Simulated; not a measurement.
# The cost of calculations on Na2Cl2

Na2Cl2 has 4 atoms, and is taken here with a charge of +1 and with spin multiplicity 2. A run at the CCSD(T)/def2-TZVPP level (148 basis functions) took 1.8 min, on 4 threads of an Intel Xeon at 2.5 GHz, building on an earlier run.

Neighbour distances: Na–Cl 2.54 Å, Na–Na 3.17 Å. Single points, computed with an electronic-structure code. Settings: unrestricted; no search from other starts; started from an earlier run. Each one ran with 4 threads of an Intel Xeon at 2.5 GHz.

| Method | Basis | Energy (hartree) | Correlation energy (hartree) | Wall time | Notes |
| --- | --- | --- | --- | --- | --- |
| PBE-D4 | def2-TZVP (138 functions) | −1244.28216 | – | 5.5 s |  |
| r²SCAN-D4 | def2-TZVP (138 functions) | −1244.76951 | – | 15 s |  |
| PBE0-D4 | def2-TZVP (138 functions) | −1244.37308 | – | 11 s |  |
| CCSD(T) | def2-TZVPP (148 functions) | −1243.38074 | −0.75728 | 1.8 min | 12 frozen orbitals |

No ratio to PBE-D4/def2-TZVP is drawn for r²SCAN-D4/def2-TZVP, PBE0-D4/def2-TZVP or CCSD(T)/def2-TZVPP, because of different settings or a start from an earlier run.

The CCSD(T)/def2-TZVPP run was launched with `dft run in.yaml --threads 4 --pin off --events-out ev --progress --plain --max-ram 3916MiB`.

Times are wall-clock times, each measured once on a host shared with other jobs, which makes it rough. The times of the program are those of a development build of December 2026. Results belong to these settings; their convergence is not shown here.
